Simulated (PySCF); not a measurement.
C6H13B at 2 levels of theory: results, times and hardware

C6H13B (SMILES CCC1CBCC1) has 20 atoms, and is taken here as neutral and with spin multiplicity 1. An NMR calculation at the PBE0/pcSseg-1 level (184 basis functions) finished in 40 s in PySCF, on 1 thread of an Arm Neoverse N1. Every run below took under a minute.

Neighbour distances: C–C 1.52 to 1.54 Å, B–C 1.57 Å, C–H 1.09 to 1.10 Å, B–H 1.17 Å. NMR calculations, run with PySCF 2.14.0 (with in-house routines). Settings: pcSseg-1 (184 functions); density fitting. Hardware for each run: 1 thread of an Arm Neoverse N1.

Method  Mean C shielding (ppm)  Mean H shielding (ppm)  HOMO–LUMO gap (eV)  Wall time  Notes
PBE     145.3                   29.57                   5.20                39 s       continuum solvent, chloroform; also field gradients
PBE0    151.5                   29.78                   7.58                40 s

No cost ratio is given, since the runs differ in settings.

Times are wall-clock times, each measured once on a shared host, where other jobs can slow it. Results belong to these settings; their convergence is not shown here.
